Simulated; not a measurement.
# The cost of calculations on C7H14N2O3S

C7H14N2O3S (SMILES CCn1cc[n+](C)c1.CS(=O)(=O)[O-]) has 27 atoms, and is taken here as neutral and with spin multiplicity 3, which need not be its ground state. A run at the PBE0-D4/def2-SVP level (256 basis functions) took 31 s, on 4 threads of an Arm Neoverse V1. Every run below took under a minute.

Neighbour distances include: S–O 1.50 to 1.52 Å, C–S 1.81 Å, C–N 1.34 to 1.47 Å, C–C 1.38 to 1.52 Å. No bond of normal length joins C6H11N2 and CH3O3S, which come within 2.05 Å. Single points, run with an electronic-structure code. Settings: def2-SVP (256 functions); unrestricted; no search from other starts. Each run used 4 threads of an Arm Neoverse V1.

| Method | Energy (hartree) | Wall time | Notes |
| --- | --- | --- | --- |
| PBE-D4 | −1006.89644 | 13 s | started from an earlier run |
| PBE0-D4 | −1006.93911 | 31 s |  |

No ratio is drawn from the two times, since the runs differ in settings.

The PBE0-D4 run was launched with `dft run in.yaml --threads 4 --pin off --events-out ev --progress --plain --max-ram 6963MiB`.

Times are wall-clock times, each measured once on a host shared with other jobs, which makes it rough. The program was a development build of December 2026, and later builds may differ in speed. The results hold for the settings shown, and need not be converged.
